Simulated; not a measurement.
# How long does r²SCAN take for CH5BN?

CH5BN (SMILES [BH2-]1CN1) has 8 atoms, and is taken here with a charge of −1 and with spin multiplicity 1. A run at the r²SCAN-D4/def2-SVPD level (100 basis functions) finished in 3.6 s, on 2 threads of an AMD EPYC (Zen 3). Every run below took under ten seconds.

Neighbour distances include: C–N 1.47 Å, B–N 1.53 Å, B–C 1.56 Å, N–H 1.02 Å. Single points, computed with an electronic-structure code. Each one ran with 2 threads of an AMD EPYC (Zen 3).

| Method | Basis | Energy (hartree) | Wall time | Notes |
| --- | --- | --- | --- | --- |
| r²SCAN-D4 | def2-SVPD (100 functions) | −120.54814 | 3.6 s | no search from other starts |
| HF | STO-3G (20 functions) | −118.27742 | 0.62 s |  |

No cost ratio is given, since the runs differ in settings.

The r²SCAN-D4/def2-SVPD run was launched with `dft run input.yaml --threads 2 --pin off --max-ram 4350MiB --events-out events.jsonl --progress --plain --runs-dir runs`.

Times are wall-clock times, each measured once on a shared host, where other jobs can slow it. The times of the program are those of a development build of December 2026. Unless noted, its times include a search for a lower state from other starts. Results belong to these settings; their convergence is not shown here.
